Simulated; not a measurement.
LiAg6 at 8 levels of theory: results, times and hardware

LiAg6 has 7 atoms, and is taken here with a charge of +1 and with spin multiplicity 1. A run at the RPA@PBE/def2-TZVP level (254 basis functions) needed 30 s, on 4 threads of an Arm Neoverse V1, building on an earlier run. Every run below took under a minute.

Neighbour distances: Ag–Ag 2.65 to 2.87 Å, Li–Ag 2.74 to 3.01 Å. Single points, computed with an electronic-structure code. Settings: def2-TZVP (254 functions); no search from other starts; core potential; started from an earlier run. Hardware for each run: 4 threads of an Arm Neoverse V1.

Method      Energy (hartree)  Correlation energy (hartree)  HOMO–LUMO gap (eV)  Wall time  Notes
BLYP-D4     −889.30445        –                             1.75                8.0 s
PBE-D4      −889.54709        –                             1.80                8.0 s      also forces
r²SCAN-D4   −889.77370        –                             1.97                17 s
BHLYP-D4    −888.87603        –                             4.00                16 s
PBE0-D4     −889.41756        –                             2.98                17 s
r²SCAN0-D4  −889.51363        –                             3.09                24 s
MP2         −887.09021        −3.02087                      –                   18 s       no frozen orbitals
RPA@PBE     −887.82189        −3.89053                      –                   30 s       no frozen orbitals

No ratio to PBE-D4 is drawn for the higher levels, since the runs differ in settings.

The RPA@PBE run was launched with:
    dft run in.yaml --threads 4 --pin off --events-out ev --progress --plain --max-ram 4787MiB

Times are wall-clock times, each measured once on a shared host, where other jobs can slow it. The times of the program are those of a development build of December 2026. The results hold for the settings shown, and need not be converged.
